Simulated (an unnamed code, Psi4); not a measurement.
# How long does CCSD(T) take for SbHF?

SbHF (SMILES [F][SbH]) has 3 atoms, and is taken here as neutral and with spin multiplicity 2. A run at the CCSD(T)/def2-QZVPP level (169 basis functions) finished in 6.0 s in the unnamed code, on one NVIDIA H100 GPU and 2 threads of an AMD EPYC 7R13 (Zen 3).

Neighbour distances: Sb–F 1.92 Å, Sb–H 1.72 Å. Single points, computed with the unnamed code. Settings: unrestricted.

| Method | Basis | Energy (hartree) | Correlation energy (hartree) | Wall time | Hardware | Notes |
| --- | --- | --- | --- | --- | --- | --- |
| BLYP | STO-3G (33 functions) | −6352.21179 | – | 2.2 s | 1 thread, Arm Neoverse V2 |  |
| PBE | STO-3G (33 functions) | −6351.66522 | – | 2.2 s | 1 thread, Arm Neoverse V2 |  |
| r²SCAN | STO-3G (33 functions) | −6352.54320 | – | 6.9 s | 1 thread, Arm Neoverse V2 |  |
| HF | STO-3G (33 functions) | −6349.94116 | – | 0.48 s | 1 thread, Arm Neoverse V1 |  |
| HSE06 | STO-3G (33 functions) | −6352.03776 | – | 2.7 s | 1 thread, Arm Neoverse V2 |  |
| PBE0 | STO-3G (33 functions) | −6352.01823 | – | 2.4 s | 1 thread, Arm Neoverse V2 |  |
| ωB97M-V | STO-3G (33 functions) | −6352.48786 | – | 26 s | 1 thread, Arm Neoverse V2 |  |
| B2PLYP | STO-3G (33 functions) | −6351.78392 | – | 2.6 s | 1 thread, Arm Neoverse V2 | 19 frozen orbitals |
| MP2 | STO-3G (33 functions) | −6349.98264 | −0.04148 | 0.72 s | 1 thread, Arm Neoverse V2 | 19 frozen orbitals |
| RPA@PBE | STO-3G (33 functions) | −6350.04538 | −0.13476 | 2.3 s | 1 thread, Arm Neoverse V2 | 19 frozen orbitals |
| CCSD(T) | STO-3G (33 functions) | −6350.00341 | −0.06225 | 0.56 s | 1 thread, Arm Neoverse V2 | 19 frozen orbitals |
| CCSD(T) | def2-TZVPP (95 functions) | −339.92896 | −0.59308 | 54 s | 1 thread, Arm Neoverse V1 | 5 frozen orbitals; core potential |
| CCSDT | STO-3G (33 functions) | −6350.00461 | −0.06344 | 0.82 s | 1 thread, Arm Neoverse V2 | 19 frozen orbitals |
| CCSDT(Q) | STO-3G (33 functions) | −6350.00474 | −0.06357 | 1.2 s | 1 thread, Arm Neoverse V2 | 19 frozen orbitals |
| full CI | STO-3G (33 functions) | −6350.00464 | – | 0.62 s | 1 thread, Arm Neoverse V2 | 19 frozen orbitals |

No ratio to PBE/STO-3G is drawn for the higher levels, because of different hardware or settings or searches for a lower state. CCSDT(Q)/STO-3G lies 1.33 millihartree below CCSD(T)/STO-3G.

The geometry is the same as above. Single points, run with Psi4 1.11. Settings: unrestricted.

| Method | Basis | Energy (hartree) | Correlation energy (hartree) | Dipole (D) | Notes |
| --- | --- | --- | --- | --- | --- |
| BLYP | def2-SVP (45 functions) | −340.53875 | – | 2.19 | core potential |
| HF | STO-3G (33 functions) | −6349.94116 | – | 0.86 | also forces |
| ωB97 | STO-3G (33 functions) | −6464.30207 | – | 0.68 | DKH2 |
| MP2 | def2-TZVP (87 functions) | −339.98839 | −0.65277 | – | no frozen orbitals; core potential; also forces |
| MP3 | def2-SV(P) (42 functions) | −339.48926 | −0.30184 | – | no frozen orbitals; core potential; also forces |
| CCSD | def2-TZVPP (95 functions) | −339.91302 | −0.57714 | – | 5 frozen orbitals; core potential |

No ratio to BLYP/def2-SVP is drawn for the higher levels, since the runs differ in hardware or settings.

Neighbour distances: Sb–F 1.92 Å, Sb–H 1.72 Å. Single points, computed with the unnamed code. Settings: unrestricted; core potential.

| Method | Basis | Energy (hartree) | Correlation energy (hartree) | Wall time | Hardware | Notes |
| --- | --- | --- | --- | --- | --- | --- |
| BLYP-D4 | def2-TZVPP (95 functions) | −340.69189 | – | 0.85 s | 2 threads, AMD EPYC 7R13 (Zen 3) |  |
| CCSD(T) | def2-QZVPP (169 functions) | −340.17405 | −0.82981 | 6.0 s | 1 × NVIDIA H100 + 2 threads, AMD EPYC 7R13 (Zen 3) | 5 frozen orbitals |

No ratio is drawn from the two times, since the runs differ in hardware and settings.

The CCSD(T)/def2-QZVPP run was launched with `dft run in.yaml --threads 2 --pin off --events-out ev --progress --plain --max-ram 22528MiB --backend cuda --devices 0, --max-vram 18GiB`.

Times are wall-clock times, each measured once on a shared host, where other jobs can slow it. Other jobs may have used the GPU too. The times of the unnamed code are those of a development build of December 2026. Unless noted, its times include a search for a lower state from other starts. Results belong to these settings; their convergence is not shown here.
